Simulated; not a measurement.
# C2H3OS at 6 levels of theory: results, times and hardware

C2H3OS (SMILES CS[C+]=O) has 7 atoms, and is taken here with a charge of +1 and with spin multiplicity 1. A run at the CCSD(T)/def2-TZVPP level (177 basis functions) took 28 s, on 2 threads of an Arm Neoverse V2.

Neighbour distances: C–S 1.63 to 1.84 Å, C–O 1.13 Å, C–H 1.09 Å. Single points, run with an electronic-structure code. Settings: def2-TZVPP (177 functions). Each one ran with 2 threads of an Arm Neoverse V2.
- PBE-D4: 1.8 s; energy −550.85554 hartree
- r²SCAN-D4: 2.7 s; energy −551.08700 hartree
- B3LYP-D4: 1.6 s; energy −551.21930 hartree
- PBE0-D4: 1.7 s; energy −550.88304 hartree, HOMO–LUMO gap 6.29 eV
- ωB97M-V: 6.0 s; energy −551.11859 hartree
- CCSD(T) (8 frozen orbitals): 28 s; energy −550.42344 hartree, correlation energy −0.76471 hartree

At the same numerical settings on the same kind of machine, r²SCAN-D4 took about 1.5 times as long as PBE-D4, ωB97M-V about 3.3 times and CCSD(T) about 15 times.

The CCSD(T) run was launched with `dft run in.yaml --threads 2 --pin off --events-out ev --progress --plain --max-ram 4352MiB`.

Times are wall-clock times, each measured once on a host shared with other jobs, which makes it rough. The times of the program are those of a development build of December 2026. Unless noted, its times include a search for a lower state from other starts. Results belong to these settings; their convergence is not shown here.
